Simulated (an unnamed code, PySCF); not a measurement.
# The cost of calculations on C2H8O2Si2

C2H8O2Si2 (SMILES O[SiH]1CC[SiH2]O1) has 14 atoms, and is taken here as neutral and with spin multiplicity 1. A run at the CCSD(T)/def2-SVP level (132 basis functions) took 14 s in the unnamed code, on 4 threads of an Arm Neoverse V1.

Neighbour distances include: Si–O 1.66 to 1.69 Å, Si–C 1.88 to 1.90 Å, C–C 1.56 Å, Si–H 1.49 Å. Single points, run with the unnamed code. Each one ran with 4 threads of an Arm Neoverse V1.
- MP2 (def2-TZVPP, 320 functions; 14 frozen orbitals): 6.6 s; energy −809.32574 hartree, correlation energy −1.05735 hartree
- CCSD(T) (def2-SVP, 132 functions; 14 frozen orbitals): 14 s; energy −808.69168 hartree, correlation energy −0.92079 hartree

No cost ratio is given, since the runs differ in settings.

Another geometry was used too. Neighbour distances include: Si–O 1.58 to 1.69 Å, Si–C 1.90 to 1.93 Å, C–C 1.56 Å, Si–H 1.38 to 1.45 Å. The geometry need not be a minimum. NMR calculation, run with PySCF 2.14.0 (with in-house routines). Settings: pcSseg-1 (156 functions); density fitting; PBE0. Result: mean C shielding 177.8 ppm, mean H shielding 29.07 ppm, HOMO–LUMO gap 8.24 eV.

Another geometry was used too. Neighbour distances include: Si–O 1.62 to 1.64 Å, Si–C 1.90 to 1.91 Å, C–C 1.54 Å, Si–H 1.45 to 1.46 Å. Single point, computed with the unnamed code. Settings: def2-SVP (132 functions); no search from other starts. r²SCAN-D4 took 1.8 s on 4 threads of an Arm Neoverse V1. Result: energy −810.05881 hartree.

The CCSD(T)/def2-SVP run was launched with `dft run input.yaml --threads 4 --pin off --max-ram 7830MiB --events-out events.jsonl --progress --plain --runs-dir runs`.

Times are wall-clock times, each measured once on a shared host, where other jobs can slow it. The unnamed code was a development build of December 2026, and later builds may differ in speed. Unless noted, its times include a search for a lower state from other starts. The results hold for the settings shown, and need not be converged.
